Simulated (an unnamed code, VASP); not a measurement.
# Sn17Ge7O48 at 2 levels of theory: results, times and hardware

The system is a periodic cell of composition Sn17Ge7O48. A run at the HSE06 level (72 atoms, 1×1×1 k mesh) took 6.0 min in the unnamed code, on 7 threads of an Arm Neoverse V2.

Cell: 72 atoms, space group P1, edges of 9.342, 9.374 and 9.332 Å, angles of 90°, 11.35 Å³ per atom. Single point with forces, populations and analysis of states, run with the unnamed code. Settings: plane waves to 420 eV with PAW; a 1×1×1 k mesh; no spin polarisation. HSE06 took 6.0 min on 7 threads of an Arm Neoverse V2. Result: gap 2.80 eV, largest force 0.175 eV/Å.

The cell is the same as above. Single point with forces, stress and fields on a grid, computed with VASP 6.6.1. Settings: plane waves to 600 eV with PAW (Ge_d, O, Sn_d); a 1×1×1 shifted k mesh; no spin polarisation; PBEsol, with 1 MPI rank on an AMD EPYC (Zen 5). Result: gap 3.88 eV, pressure 0.3 GPa, largest force 0.052 eV/Å.

The HSE06 run was launched with `dft run in.yaml --threads 7 --pin off --max-ram 13300MiB --runs-dir r --events-out ev --progress --plain`.

Times are wall-clock times, each measured once on a host shared with other jobs, which makes it rough. The unnamed code was a development build of December 2026, and later builds may differ in speed. Gaps are read on the k mesh, which can miss the band edges. The results hold for the settings shown, and need not be converged.
